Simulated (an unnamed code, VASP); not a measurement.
Timings for Ta4Ag4N3: r²SCAN

The system is an interface cell of composition Ta4Ag4N3. A run at the r²SCAN+rVV10 level (11 atoms, 10×10×1 k mesh) needed 41 min in VASP, with 1 MPI rank on an AMD EPYC (Zen 5).

Cell: 11 atoms, edges of 2.926, 2.926 and 30.552 Å, angles of 90°, 90° and 120°. Single point with forces, computed with the unnamed code. Settings: plane waves to 420 eV with PAW (an earlier set); a 21×21×1 k mesh; no spin polarisation; PBEsol. Result: no gap, largest force 0.021 eV/Å.

Another structure of this composition: 11 atoms, edges of 2.933, 2.933 and 30.059 Å, angles of 90°, 90° and 120°. Single point with forces and stress, run with VASP 6.6.1. Settings: plane waves to 580 eV with PAW (Ag, N, Ta_pv); a 10×10×1 k mesh; no spin polarisation. r²SCAN+rVV10 took 41 min with 1 MPI rank on an AMD EPYC (Zen 5). Result: no gap, largest force 0.106 eV/Å.

The time of r²SCAN+rVV10 includes a first step with PBE, which took 17 min.

Each step of the r²SCAN+rVV10 run was launched with:
    mpirun -np 1 vasp_std > vasp.out

Times are wall-clock times, each measured once on a host shared with other jobs, which makes it rough. Results belong to these settings; their convergence is not shown here.
